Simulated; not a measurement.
# What PBE and CCSD(T) cost for C2H5Mg

C2H5Mg has 8 atoms, and is taken here with a charge of −1 and with spin multiplicity 1. A run at the CCSD(T)/def2-TZVPPD level (194 basis functions) needed 19 s, on 2 threads of an Intel Xeon 6975P-C (Granite Rapids). Every run below took under a minute.

Neighbour distances: Mg–C 2.17 Å, C–C 1.34 Å, Mg–H 1.80 to 1.81 Å, C–H 1.09 to 1.10 Å. Single points, computed with an electronic-structure code. Settings: def2-TZVPPD (194 functions). Hardware for each run: 2 threads of an Intel Xeon 6975P-C (Granite Rapids).

| Method | Energy (hartree) | Correlation energy (hartree) | HOMO–LUMO gap (eV) | Wall time | Notes |
| --- | --- | --- | --- | --- | --- |
| PBE-D4 | −279.05276 | – | – | 1.1 s |  |
| r²SCAN-D4 | −279.21082 | – | – | 1.9 s |  |
| B3LYP-D4 | −279.33601 | – | – | 1.4 s |  |
| PBE0-D4 | −279.08234 | – | 5.06 | 1.2 s |  |
| ωB97M-V | −279.22851 | – | – | 3.9 s |  |
| CCSD(T) | −278.85652 | −0.62698 | – | 19 s | 3 frozen orbitals |

On like hardware and at like settings, r²SCAN-D4 took about 1.9 times as long as PBE-D4, ωB97M-V about 3.7 times and CCSD(T) about 18 times.

The CCSD(T) run was launched with `dft run in.yaml --threads 2 --pin off --events-out ev --progress --plain --max-ram 4352MiB`.

Times are wall-clock times, each measured once on a host shared with other jobs, which makes it rough. The program was a development build of December 2026, and later builds may differ in speed. Unless noted, its times include a search for a lower state from other starts. The results hold for the settings shown, and need not be converged.
